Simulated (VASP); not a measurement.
# The cost of calculations on PdHg

The system is a crystal of composition PdHg. A run at the HSE06 level (4 atoms, 3×3×3 k mesh) took 8.2 min in VASP, with 1 MPI rank on an Intel Xeon Platinum 8488C (Sapphire Rapids).

Starting cell: 2 atoms, space group P4/mmm, edges of 3.026, 3.026 and 3.702 Å, angles of 90°, 16.95 Å³ per atom. Relaxations of cell and atoms, computed with VASP 6.6.1. Settings: no spin polarisation.
- PBE (plane waves to 600 eV with PAW (Hg, Pd); 6×6×6 mesh): 27 s with 1 MPI rank on an Intel Xeon 6975P-C (Granite Rapids); relaxed volume 18.15 Å³/atom, no gap
- PBEsol (plane waves to 500 eV with PAW (Hg, Pd); 16×16×14 mesh): 4.5 min with 1 MPI rank on an Intel Xeon; relaxed volume 17.08 Å³/atom, no gap
- r²SCAN (plane waves to 600 eV with PAW (Hg, Pd); 12×12×10 mesh): 12 min with 1 MPI rank on an Intel Xeon; relaxed volume 17.64 Å³/atom, no gap
- r²SCAN (plane waves to 600 eV with PAW (Hg, Pd); 14×14×12 mesh): 23 min with 1 MPI rank on an Intel Xeon (Emerald Rapids); relaxed volume 17.66 Å³/atom, no gap

No ratio to PBE is drawn for r²SCAN (12×12×10 mesh) or r²SCAN (14×14×12 mesh), since the runs differ in hardware and settings. The times of r²SCAN (12×12×10 mesh) and r²SCAN (14×14×12 mesh) include a first step with PBE, which took 50 s and 34 s.

Another cell: 4 atoms, space group P4/mmm, edges of 4.537, 4.537 and 3.702 Å, angles of 90°, 19.05 Å³ per atom. Single point with forces and stress, computed with VASP 6.6.1. Settings: plane waves to 400 eV with PAW (Hg, Pd); a 3×3×3 k mesh; no spin polarisation. HSE06 took 8.2 min with 1 MPI rank on an Intel Xeon Platinum 8488C (Sapphire Rapids). Result: no gap, pressure −5.4 GPa.

The time of HSE06 includes a first step with PBE, which took 6.6 s. A busy host probably lengthened the run of HSE06.

Each step of the HSE06 run was launched with `mpirun -np 1 vasp_std > vasp.out`.

Times are wall-clock times, each measured once on a shared host, where other jobs can slow it. The 3×3×3 mesh is coarse, and a denser one would cost more. Results belong to these settings; their convergence is not shown here.
